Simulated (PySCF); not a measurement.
# C3H9FOSi: results and run times by method

C3H9FOSi (SMILES COC[SiH2]CF) has 15 atoms, and is taken here as neutral and with spin multiplicity 1. A run at the CAM-B3LYP/def2-TZVP level (246 basis functions) took 18 s in PySCF, on 1 thread of an Intel Xeon at 2.8 GHz.

Neighbour distances include: Si–C 1.92 Å, C–F 1.38 Å, C–O 1.40 to 1.42 Å, Si–H 1.46 to 1.47 Å. NMR calculation, computed with PySCF 2.14.0 (with in-house routines). Settings: pcSseg-1 (154 functions); density fitting; continuum solvent, benzene. ωB97X-D took 19 s on 1 thread of an Intel Xeon at 2.8 GHz. Result: mean C shielding 119.4 ppm, mean H shielding 27.69 ppm, HOMO–LUMO gap 11.45 eV.

The geometry is the same as above. Single point, run with PySCF 2.14.0 (with in-house routines). Settings: def2-TZVP (246 functions); density fitting; continuum solvent, benzene. CAM-B3LYP took 18 s on 1 thread of an Intel Xeon at 2.8 GHz. Result: energy −584.28079 hartree, HOMO–LUMO gap 10.00 eV, dipole 1.24 D.

Each time is the wall time of a single run on a host shared with other jobs, which makes it rough. Results belong to these settings; their convergence is not shown here.
